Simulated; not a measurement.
# How long does r²SCAN take for Si3N2?

The system is a crystal of composition Si3N2. A run at the r²SCAN level (10 atoms, 6×6×6 k mesh) finished in 46 s, on 1 thread of an Arm Neoverse V1. Every run below took under a minute.

Cell: 10 atoms, space group Cmc2_1, edges of 6.264, 6.264 and 4.670 Å, angles of 90°, 90° and 50.1°, 14.05 Å³ per atom. Single points, computed with an electronic-structure code. Settings: a 6×6×6 k mesh; no spin polarisation. Each run used 1 thread of an Arm Neoverse V1.
- PBE (plane waves to 420 eV with PAW; started from an earlier run; also analysis of states): 35 s; gap 1.17 eV
- r²SCAN (plane waves to 500 eV with PAW; also forces and stress): 46 s; gap 1.36 eV, pressure −3.5 GPa, largest force 0.303 eV/Å

No ratio is drawn from the two times, since the runs differ in settings.

The r²SCAN run was launched with `dft run input.yaml --threads 1 --pin off --max-ram 2560MiB --backend cpu --events-out ev --progress --plain --runs-dir out`.

Each time is the wall time of a single run on a host shared with other jobs, which makes it rough. The program was a development build of December 2026, and later builds may differ in speed. Gaps are read on the k mesh, which can miss the band edges. The results hold for the settings shown, and need not be converged.
